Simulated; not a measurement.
# C4H6BBrO2: results and run times by method

C4H6BBrO2 (SMILES C[B-]1(Br)OC=CC=[O+]1) has 14 atoms, and is taken here as neutral and with spin multiplicity 1. A run at the CCSD(T)/def2-SVP level (160 basis functions) finished in 88 s, on 4 threads of an Arm Neoverse V1.

Neighbour distances include: B–Br 2.05 Å, C–O 1.28 Å, B–O 1.53 Å, C–C 1.39 Å. Single points, computed with an electronic-structure code. Hardware for each run: 4 threads of an Arm Neoverse V1.
- PBE0 (def2-SVPD, 235 functions; also forces): 10 s; energy −2904.37326 hartree, HOMO–LUMO gap 4.31 eV, dipole 5.82 D
- MP2 (def2-TZVPP, 349 functions; 16 frozen orbitals): 14 s; energy −2903.49400 hartree, correlation energy −1.48322 hartree
- CCSD(T) (def2-SVP, 160 functions; 16 frozen orbitals): 88 s; energy −2902.61211 hartree, correlation energy −1.29367 hartree

No ratio to PBE0/def2-SVPD is drawn for MP2/def2-TZVPP or CCSD(T)/def2-SVP, since the runs differ in settings.

Another geometry was used too. Neighbour distances include: B–Br 2.01 Å, C–O 1.27 Å, B–O 1.52 Å, C–C 1.39 Å. Single point, computed with an electronic-structure code. Settings: def2-SVP (160 functions); no search from other starts. r²SCAN-D4 took 2.8 s on 4 threads of an Arm Neoverse V1. Result: energy −2904.84029 hartree.

The CCSD(T)/def2-SVP run was launched with `dft run input.yaml --threads 4 --pin off --max-ram 7830MiB --events-out events.jsonl --progress --plain --runs-dir runs`.

Times are wall-clock times, each measured once on a host shared with other jobs, which makes it rough. The times of the program are those of a development build of December 2026. Unless noted, its times include a search for a lower state from other starts. The results hold for the settings shown, and need not be converged.
